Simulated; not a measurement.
# What HF and r²SCAN cost for BSiNH4F

BSiNH4F (SMILES F[Si+]1[BH2-][NH2+]1) has 8 atoms, and is taken here with a charge of +1 and with spin multiplicity 1. A run at the r²SCAN-D4/def2-SVP level (80 basis functions) finished in 1.5 s, on 2 threads of an Arm Neoverse V2. Every run below took under ten seconds.

Neighbour distances include: Si–F 1.59 Å, Si–N 1.83 Å, B–Si 1.97 Å, B–N 1.58 Å. Single points, run with an electronic-structure code. Hardware for each run: 2 threads of an Arm Neoverse V2.

| Method | Basis | Energy (hartree) | HOMO–LUMO gap (eV) | Wall time | Notes |
| --- | --- | --- | --- | --- | --- |
| r²SCAN-D4 | def2-SVP (80 functions) | −470.72392 | 4.29 | 1.5 s | no search from other starts |
| HF | STO-3G (28 functions) | −463.91611 | – | 0.10 s |  |

No ratio is drawn from the two times, since the runs differ in settings.

The r²SCAN-D4/def2-SVP run was launched with `dft run input.yaml --threads 2 --pin off --max-ram 4350MiB --events-out events.jsonl --progress --plain --runs-dir runs`.

Times are wall-clock times, each measured once on a shared host, where other jobs can slow it. The program was a development build of December 2026, and later builds may differ in speed. Unless noted, its times include a search for a lower state from other starts. Results belong to these settings; their convergence is not shown here.
